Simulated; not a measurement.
# How long does PBE0 take for Na3Au3?

Na3Au3 has 6 atoms, and is taken here as neutral and with spin multiplicity 1. A run at the PBE0-D4/def2-SVPD level (159 basis functions) finished in 7.7 s, on 4 threads of an Arm Neoverse N1. Every run below took under a minute.

Neighbour distances: Na–Au 2.77 Å, Na–Na 3.90 Å. Single points, run with an electronic-structure code. Settings: core potential. Each one ran with 4 threads of an Arm Neoverse N1.

| Method | Basis | Energy (hartree) | Wall time | Notes |
| --- | --- | --- | --- | --- |
| LDA | def2-TZVPPD | −891.21466 | 4.7 s |  |
| PBE-D4 | def2-TZVPPD | −894.10997 | 11 s |  |
| r²SCAN-D4 | def2-TZVPPD | −894.40515 | 18 s |  |
| B3LYP-D4 | def2-TZVPPD | −894.52730 | 14 s |  |
| PBE0-D4 | def2-SVPD (159 functions) | −893.80338 | 7.7 s |  |
| ωB97M-V | def2-TZVPPD | −893.97854 | 47 s |  |
| B2PLYP | def2-TZVPPD | −893.70733 | 28 s | 3 frozen orbitals |

On like hardware and at like settings, r²SCAN-D4/def2-TZVPPD took about 1.7 times as long as PBE-D4/def2-TZVPPD, ωB97M-V/def2-TZVPPD about 4.4 times and B2PLYP/def2-TZVPPD about 2.7 times. No ratio to PBE-D4/def2-TZVPPD is drawn for PBE0-D4/def2-SVPD, since the runs differ in settings.

The PBE0-D4/def2-SVPD run was launched with `dft run input.yaml --threads 4 --pin off --max-ram 10240MiB --backend cpu --events-out ev --progress --plain --runs-dir out`.

Times are wall-clock times, each measured once on a shared host, where other jobs can slow it. The program was a development build of December 2026, and later builds may differ in speed. Unless noted, its times include a search for a lower state from other starts. Results belong to these settings; their convergence is not shown here.
